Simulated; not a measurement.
# C2HSi at 14 levels of theory: results, times and hardware

C2HSi has 4 atoms, and is taken here with a charge of +1 and with spin multiplicity 1. A run at the CCSD(T)/def2-QZVPP level (214 basis functions) needed 12 s, on one NVIDIA H100 GPU and 2 threads of an AMD EPYC 7R13 (Zen 3). Every run below took under a minute.

Neighbour distances: Si–C 1.69 Å, C–C 1.28 Å, Si–H 1.50 Å. Single points, run with an electronic-structure code.

| Method | Basis | Energy (hartree) | Correlation energy (hartree) | Wall time | Hardware | Notes |
| --- | --- | --- | --- | --- | --- | --- |
| BLYP | def2-QZVPP (214 functions) | −365.78468 | – | 20 s | 1 × NVIDIA H100 + 2 threads, AMD EPYC 7R13 (Zen 3) | unrestricted |
| PBE | def2-QZVPP (214 functions) | −365.54265 | – | 19 s | 1 × NVIDIA H100 + 2 threads, AMD EPYC 7R13 (Zen 3) | unrestricted |
| B97M-V | def2-QZVPP (214 functions) | −365.71532 | – | 46 s | 1 × NVIDIA H100 + 2 threads, AMD EPYC 7R13 (Zen 3) | unrestricted |
| r²SCAN | def2-QZVPP (214 functions) | −365.71055 | – | 20 s | 1 × NVIDIA H100 + 2 threads, AMD EPYC 7R13 (Zen 3) | unrestricted |
| HF | def2-QZVPP (214 functions) | −364.79973 | – | 41 s | 1 thread, AMD EPYC 7R13 (Zen 3) | unrestricted |
| B3LYP | def2-QZVPP (214 functions) | −365.80551 | – | 6.0 s | 1 × NVIDIA H100 + 2 threads, AMD EPYC 7R13 (Zen 3) | unrestricted |
| PBE0 | def2-QZVPP (214 functions) | −365.55659 | – | 16 s | 1 × NVIDIA H100 + 2 threads, AMD EPYC 7R13 (Zen 3) | unrestricted |
| ωB97M-V | def2-QZVPP (214 functions) | −365.72960 | – | 9.5 s | 1 × NVIDIA H100 + 2 threads, AMD EPYC 7R13 (Zen 3) | unrestricted |
| B2PLYP | def2-QZVPP (214 functions) | −365.59410 | – | 24 s | 1 × NVIDIA H100 + 2 threads, AMD EPYC 7R13 (Zen 3) | 7 frozen orbitals; unrestricted |
| MP2 | cc-pVDZ (51 functions) | −364.98529 | −0.22893 | 4.6 s | 1 thread, Intel Xeon Platinum 8488C (Sapphire Rapids) | 7 frozen orbitals; unrestricted; also forces |
| RPA@PBE | cc-pVDZ (51 functions) | −365.20815 | −0.53816 | 8.0 s | 1 thread, Intel Xeon Platinum 8488C (Sapphire Rapids) | 7 frozen orbitals; unrestricted |
| MRCISD+Q(8,8) | cc-pVDZ (51 functions) | −365.05797 | – | 9.5 s | 1 thread, Intel Xeon Platinum 8488C (Sapphire Rapids) | frozen core |
| CCSD(T) | def2-QZVPP (214 functions) | −365.18052 | −0.43863 | 12 s | 1 × NVIDIA H100 + 2 threads, AMD EPYC 7R13 (Zen 3) | 7 frozen orbitals |
| CCSDT(Q) | cc-pVDZ (51 functions) | −365.06982 | −0.36776 | 22 s | 1 thread, Intel Xeon Platinum 8488C (Sapphire Rapids) | 7 frozen orbitals |

On like hardware and at like settings, CCSDT(Q)/cc-pVDZ took about 2.3 times as long as MRCISD+Q(8,8)/cc-pVDZ. No ratio to MRCISD+Q(8,8)/cc-pVDZ is drawn for CCSD(T)/def2-QZVPP, since the runs differ in hardware and settings. ⟨S²⟩ of the unrestricted determinant reaches 1.74, against 0.00 for a pure spin state. The T1 diagnostic reaches 0.084, so coupled cluster is less dependable here than usual.

The CCSD(T)/def2-QZVPP run was launched with `dft run in.yaml --threads 2 --pin off --events-out ev --progress --plain --max-ram 24576MiB --backend cuda --devices 0, --max-vram 18GiB`.

Times are wall-clock times, each measured once on a shared host, where other jobs can slow it. Other jobs may have used the GPU too. The program was a development build of December 2026, and later builds may differ in speed. Unless noted, its times include a search for a lower state from other starts. Results belong to these settings; their convergence is not shown here.
